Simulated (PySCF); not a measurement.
# C4H4ClNOS: results and run times by method

C4H4ClNOS (SMILES COc1cc(Cl)sn1) has 12 atoms, and is taken here as neutral and with spin multiplicity 1. An NMR calculation at the PBE0/pcSseg-1 level (170 basis functions) took 22 s in PySCF, on 1 thread of an Arm Neoverse V2. Every run below took under a minute.

Neighbour distances include: C–Cl 1.70 Å, N–S 1.63 Å, C–S 1.73 Å, C–O 1.33 to 1.42 Å. NMR calculations with field gradients, computed with PySCF 2.14.0 (with in-house routines). Settings: pcSseg-1 (170 functions); density fitting. Hardware for each run: 1 thread of an Arm Neoverse V2.

| Method | Mean C shielding (ppm) | Mean H shielding (ppm) | HOMO–LUMO gap (eV) | Wall time | Notes |
| --- | --- | --- | --- | --- | --- |
| LDA | 52.0 | 26.46 | 4.00 | 23 s | also a triplet excitation |
| PBE0 | 57.1 | 26.94 | 6.01 | 22 s |  |

No ratio is drawn from the two times, since the runs differ in settings.

Times are wall-clock times, each measured once on a host shared with other jobs, which makes it rough. The results hold for the settings shown, and need not be converged.
